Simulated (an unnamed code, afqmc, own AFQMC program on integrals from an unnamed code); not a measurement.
How long does full CI take for BH?

BH has 2 atoms, and is taken here as neutral and with spin multiplicity 5, which need not be its ground state. A run at the full CI/cc-pVTZ level (44 basis functions) took 2.6 s in the unnamed code, on 1 thread of an Intel Xeon Platinum 8488C (Sapphire Rapids).

Neighbour distances: B–H 1.19 Å. Single points, run with the unnamed code.

Method           Basis                     Energy (hartree)  Correlation energy (hartree)  Wall time  Hardware                                               Notes
LDA              cc-pVQZ (85 functions)    −24.70483         –                             0.30 s     1 thread, Intel Xeon Platinum 8259CL (Cascade Lake)    unrestricted
PBE              cc-pVQZ (85 functions)    −24.96771         –                             0.72 s     1 thread, Intel Xeon Platinum 8259CL (Cascade Lake)    unrestricted
r²SCAN           cc-pVQZ (85 functions)    −25.00976         –                             0.96 s     1 thread, Intel Xeon Platinum 8259CL (Cascade Lake)    unrestricted
HF               cc-pVQZ (85 functions)    −24.91646         –                             0.21 s     1 thread, Intel Xeon Platinum 8259CL (Cascade Lake)    unrestricted
B3LYP            cc-pVQZ (85 functions)    −25.00379         –                             0.75 s     1 thread, Intel Xeon Platinum 8259CL (Cascade Lake)    unrestricted
PBE0             cc-pVQZ (85 functions)    −24.97841         –                             0.75 s     1 thread, Intel Xeon Platinum 8259CL (Cascade Lake)    unrestricted
ωB97M-V          cc-pVQZ (85 functions)    −24.98338         –                             1.9 s      1 thread, Intel Xeon Platinum 8259CL (Cascade Lake)    unrestricted
B2PLYP           cc-pVQZ (85 functions)    −24.97347         –                             1.2 s      1 thread, Intel Xeon Platinum 8259CL (Cascade Lake)    1 frozen orbital; unrestricted
MP2              def2-SVPD (28 functions)  −24.90971         −0.01918                      0.15 s     1 thread, Intel Xeon Platinum 8259CL (Cascade Lake)    no frozen orbitals; unrestricted
RPA@PBE          cc-pVQZ (85 functions)    −25.01625         −0.10412                      1.2 s      1 thread, Intel Xeon Platinum 8259CL (Cascade Lake)    1 frozen orbital; unrestricted
SC-NEVPT2(4,10)  def2-SVP (19 functions)   −24.90686         –                             3.2 s      1 thread, Intel Xeon Platinum 8259CL (Cascade Lake)    frozen core; restricted open-shell
CCSD(T)          cc-pVQZ (85 functions)    −24.94706         −0.03060                      1.9 s      1 thread, Intel Xeon Platinum 8259CL (Cascade Lake)    1 frozen orbital; unrestricted
CCSDT(Q)         cc-pVQZ (85 functions)    −24.94717         −0.03071                      27 s       1 thread, Intel Xeon Platinum 8259CL (Cascade Lake)    1 frozen orbital; unrestricted
full CI          cc-pVTZ (44 functions)    −24.94381         –                             2.6 s      1 thread, Intel Xeon Platinum 8488C (Sapphire Rapids)  1 frozen orbital; restricted open-shell

No ratio to PBE/cc-pVQZ is drawn for the higher levels, because of different hardware or settings or searches for a lower state. CCSDT(Q)/cc-pVQZ lies 0.11 millihartree below CCSD(T)/cc-pVQZ.

The geometry is the same as above. Single point, computed with afqmc (an in-house AFQMC program). Settings: cc-pVTZ (44 functions); unrestricted; 4 correlated electrons; integrals made beforehand. AFQMC/CISD (phaseless, with the CISD trial state; statistical error 0.03 millihartree) result: energy −24.94379 hartree.

The full CI/cc-pVTZ run was launched with:
    dft run in.yaml --threads 1 --pin off --events-out ev --progress --plain --max-ram 1843MiB

Each time is the wall time of a single run on a shared host, where other jobs can slow it. The unnamed code was a development build of December 2026, and later builds may differ in speed. Unless noted, its times include a search for a lower state from other starts. The results hold for the settings shown, and need not be converged.
